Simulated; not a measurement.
# C6H7NO: results and run times by method

C6H7NO (SMILES NC1=CC=C(C=O)C1) has 15 atoms, and is taken here as neutral and with spin multiplicity 1. A run at the CCSD(T)/def2-SVP level (147 basis functions) took 2.1 min, on 2 threads of an Intel Xeon at 2.5 GHz (Skylake/Cascade Lake). Every run below took under five minutes.

Neighbour distances include: C–O 1.22 Å, C–N 1.36 Å, C–C 1.37 to 1.51 Å, N–H 1.01 Å. Single points, run with an electronic-structure code. Each one ran with 2 threads of an Intel Xeon at 2.5 GHz (Skylake/Cascade Lake).
- MP2 (def2-TZVPP, 346 functions; 8 frozen orbitals): 53 s; energy −362.08826 hartree, correlation energy −1.38755 hartree
- CCSD(T) (def2-SVP, 147 functions; 8 frozen orbitals): 2.1 min; energy −361.51882 hartree, correlation energy −1.22604 hartree

No ratio is drawn from the two times, since the runs differ in settings.

Another geometry was used too. Neighbour distances include: C–O 1.21 Å, C–N 1.36 Å, C–C 1.36 to 1.51 Å, N–H 1.01 Å. Single point, run with an electronic-structure code. Settings: def2-SVP (147 functions); no search from other starts. r²SCAN-D4 took 6.0 s on 2 threads of an Intel Xeon at 2.5 GHz (Skylake/Cascade Lake). Result: energy −362.32706 hartree, HOMO–LUMO gap 2.84 eV.

The CCSD(T)/def2-SVP run was launched with `dft run input.yaml --threads 2 --pin off --max-ram 5220MiB --events-out events.jsonl --progress --plain --runs-dir runs`.

Each time is the wall time of a single run on a shared host, where other jobs can slow it. The program was a development build of December 2026, and later builds may differ in speed. Unless noted, its times include a search for a lower state from other starts. The results hold for the settings shown, and need not be converged.
